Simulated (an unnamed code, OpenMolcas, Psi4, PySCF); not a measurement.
# What PBE and CCSD(T) cost for BCl

BCl has 2 atoms, and is taken here with a charge of −1 and with spin multiplicity 2. A run at the CCSD(T)/def2-TZVPPD level (88 basis functions) took 23 s in the unnamed code, on 1 thread of an Arm Neoverse V1.

Neighbour distances: B–Cl 1.72 Å. Single points, computed with the unnamed code. Settings: unrestricted.

| Method | Basis | Energy (hartree) | Correlation energy (hartree) | Wall time | Hardware | Notes |
| --- | --- | --- | --- | --- | --- | --- |
| PBE | def2-TZVPPD (88 functions) | −484.76659 | – | 23 s | 1 thread, Arm Neoverse V1 |  |
| SVWN5 | def2-TZVPPD (88 functions) | −483.23040 | – | 9.0 s | 1 thread, Arm Neoverse V1 |  |
| r²SCAN | def2-TZVPPD (88 functions) | −484.94706 | – | 50 s | 1 thread, Arm Neoverse V1 |  |
| HF | def2-TZVPPD (88 functions) | −484.12033 | – | 7.8 s | 1 thread, Arm Neoverse V1 |  |
| B3LYP | def2-TZVPPD (88 functions) | −485.01572 | – | 22 s | 1 thread, Arm Neoverse V1 |  |
| HSE06 | def2-TZVPPD (88 functions) | −484.79671 | – | 39 s | 1 thread, Arm Neoverse V1 |  |
| PBE0 | def2-TZVPPD (88 functions) | −484.80636 | – | 22 s | 1 thread, Arm Neoverse V1 |  |
| PBE-QIDH | def2-TZVPPD (88 functions) | −484.71442 | – | 33 s | 1 thread, Arm Neoverse V1 | 6 frozen orbitals |
| MP2 | def2-TZVPPD (88 functions) | −484.39386 | −0.27353 | 13 s | 1 thread, Arm Neoverse V1 | 6 frozen orbitals |
| RPA@PBE | def2-TZVPPD (88 functions) | −484.58091 | −0.48105 | 32 s | 1 thread, Arm Neoverse V1 | 6 frozen orbitals |
| CCSD(T) | def2-TZVPPD (88 functions) | −484.43703 | −0.31670 | 23 s | 1 thread, Arm Neoverse V1 | 6 frozen orbitals |
| CCSDT | STO-3G (14 functions) | −478.67211 | −0.03305 | 0.36 s | 1 thread, Intel Xeon Platinum 8488C (Sapphire Rapids) | 6 frozen orbitals |
| CCSDT(Q) | STO-3G (14 functions) | −478.67214 | −0.03307 | 0.46 s | 1 thread, Intel Xeon Platinum 8488C (Sapphire Rapids) | 6 frozen orbitals |
| CCSDTQ | STO-3G (14 functions) | −478.67216 | −0.03309 | 13 s | 1 thread, Intel Xeon Platinum 8488C (Sapphire Rapids) | 6 frozen orbitals |
| full CI | STO-3G (14 functions) | −478.67215 | – | 0.24 s | 1 thread, Intel Xeon Platinum 8488C (Sapphire Rapids) | 6 frozen orbitals |

No ratio to PBE/def2-TZVPPD is drawn for the higher levels, because of different hardware or settings or searches for a lower state. The highest filled level lies above zero in at least one run, where the extra charge is then held only by the finite basis. ⟨S²⟩ of the unrestricted determinant reaches 0.94, against 0.75 for a pure spin state. MP2/def2-TZVPPD gives 86 % of the correlation energy of CCSD(T)/def2-TZVPPD. The T1 diagnostic reaches 0.056, so coupled cluster is less dependable here than usual.

The geometry is the same as above. Single points, run with Psi4 1.11. Settings: def2-TZVPPD (88 functions); unrestricted. Each run used 1 thread of an Intel Xeon at 2.5 GHz (Skylake/Cascade Lake).

| Method | Energy (hartree) | Correlation energy (hartree) | Notes |
| --- | --- | --- | --- |
| PBE | −484.76659 | – | also forces |
| r²SCAN | −484.94699 | – | also forces |
| PBE0 | −484.80636 | – |  |
| DSD-PBEP86 | −484.62197 | – | 6 frozen orbitals; density fitting for correlation |
| MP2 | −484.39412 | −0.27379 | 6 frozen orbitals |
| MP3 | −484.42020 | −0.29987 | 6 frozen orbitals |
| CCSD(T) | −484.43703 | −0.31671 | 6 frozen orbitals |

No ratio to PBE is drawn for the higher levels, since the runs differ in settings. The highest filled level lies above zero in at least one run, where the extra charge is then held only by the finite basis. MP2 gives 86 % of the correlation energy of CCSD(T). A busy host probably lengthened the runs of MP2 and CCSD(T).

The geometry is the same as above. Single points, computed with PySCF 2.14.0. Settings: def2-TZVPPD (88 functions); unrestricted. Hardware for each run: 1 thread of an Arm Neoverse V2.

| Method | Energy (hartree) | Correlation energy (hartree) | Notes |
| --- | --- | --- | --- |
| PBE | −484.76659 | – |  |
| r²SCAN | −484.94705 | – |  |
| B3LYP | −485.01572 | – |  |
| B2PLYP | −484.83815 | – | 6 frozen orbitals |
| CCSD(T) | −484.43703 | −0.31671 | 6 frozen orbitals |

The highest filled level lies above zero in at least one run, where the extra charge is then held only by the finite basis.

The geometry is the same as above. Single points, run with OpenMolcas 26.06. Settings: def2-TZVPPD (88 functions). Each run used 1 thread of an Arm Neoverse V2.

| Method | Energy (hartree) | Notes |
| --- | --- | --- |
| PBE | −484.76659 | unrestricted |
| r²SCAN | −484.94705 | unrestricted |
| HF | −484.10030 | unrestricted |
| B3LYP | −485.01572 | unrestricted |
| CCSD(T) | −484.41323 | 6 frozen orbitals; restricted open-shell |

The highest filled level lies above zero in at least one run, where the extra charge is then held only by the finite basis.

The CCSD(T)/def2-TZVPPD (unnamed code) run was launched with `dft run run.yaml --threads 1 --pin off --max-ram 3480MiB --events-out events.jsonl --progress --plain --runs-dir runs`.

Times are wall-clock times, each measured once on a host shared with other jobs, which makes it rough. The times of the unnamed code are those of a development build of December 2026. Unless noted, its times include a search for a lower state from other starts. The results hold for the settings shown, and need not be converged.
